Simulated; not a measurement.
# The cost of calculations on C4H2F4

C4H2F4 (SMILES FC(F)C#CC(F)F) has 10 atoms, and is taken here as neutral and with spin multiplicity 3, which need not be its ground state. A run at the B2GP-PLYP/pcseg-2 level (268 basis functions) finished in 19 s, on 4 threads of an Intel Xeon 6975P-C (Granite Rapids). Every run below took under a minute.

Neighbour distances: C–F 1.35 Å, C–C 1.20 to 1.46 Å, C–H 1.09 Å. Single point, run with an electronic-structure code. Settings: pcseg-2 (268 functions); unrestricted. B2GP-PLYP (8 frozen orbitals) took 19 s on 4 threads of an Intel Xeon 6975P-C (Granite Rapids). Result: energy −552.47920 hartree.

Another geometry was used too. Neighbour distances: C–F 1.33 to 1.42 Å, C–C 1.18 to 1.47 Å, C–H 1.14 Å. The geometry need not be a minimum. Single point with forces, run with an electronic-structure code. Settings: pcseg-2 (268 functions); restricted open-shell. r²SCAN50 took 50 s on 4 threads of an Intel Xeon 6975P-C (Granite Rapids). Result: energy −552.53452 hartree, dipole 0.30 D.

The B2GP-PLYP run was launched with `dft run in.yaml --threads 4 --pin off --events-out ev --progress --plain --max-ram 11315MiB`.

Times are wall-clock times, each measured once on a host shared with other jobs, which makes it rough. The times of the program are those of a development build of December 2026. Unless noted, its times include a search for a lower state from other starts. Results belong to these settings; their convergence is not shown here.
